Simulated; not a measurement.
# What r²SCAN and CCSD(T) cost for BSiAsH4

BSiAsH4 (SMILES B=[As][SiH3]) has 7 atoms, and is taken here as neutral and with spin multiplicity 1. A run at the CCSD(T)/def2-TZVP level (140 basis functions) took 62 s, on 1 thread of an AMD EPYC (Zen 3).

Neighbour distances: Si–As 2.39 Å, B–As 1.82 Å, Si–H 1.49 to 1.50 Å, B–H 1.19 Å. Single points, computed with an electronic-structure code. Each one ran with 1 thread of an AMD EPYC (Zen 3).

| Method | Basis | Energy (hartree) | Correlation energy (hartree) | HOMO–LUMO gap (eV) | Dipole (D) | Wall time | Notes |
| --- | --- | --- | --- | --- | --- | --- | --- |
| PBE0 | def2-TZVPD (170 functions) | −2552.16640 | – | 5.21 | 0.72 | 16 s | also forces |
| CCSD(T) | def2-TZVP (140 functions) | −2550.65595 | −0.53811 | – | – | 62 s | 15 frozen orbitals |

No ratio is drawn from the two times, since the runs differ in settings.

Another geometry was used too. Neighbour distances: Si–As 2.35 Å, B–As 1.79 Å, Si–H 1.47 Å, B–H 1.16 Å. Single point, computed with an electronic-structure code. Settings: def2-SVP (84 functions); no search from other starts. r²SCAN-D4 took 4.8 s on 1 thread of an AMD EPYC (Zen 3). Result: energy −2552.13704 hartree, HOMO–LUMO gap 3.46 eV.

The CCSD(T)/def2-TZVP run was launched with `dft run input.yaml --threads 1 --pin off --max-ram 2610MiB --events-out events.jsonl --progress --plain --runs-dir runs`.

Times are wall-clock times, each measured once on a shared host, where other jobs can slow it. The times of the program are those of a development build of December 2026. Unless noted, its times include a search for a lower state from other starts. Results belong to these settings; their convergence is not shown here.
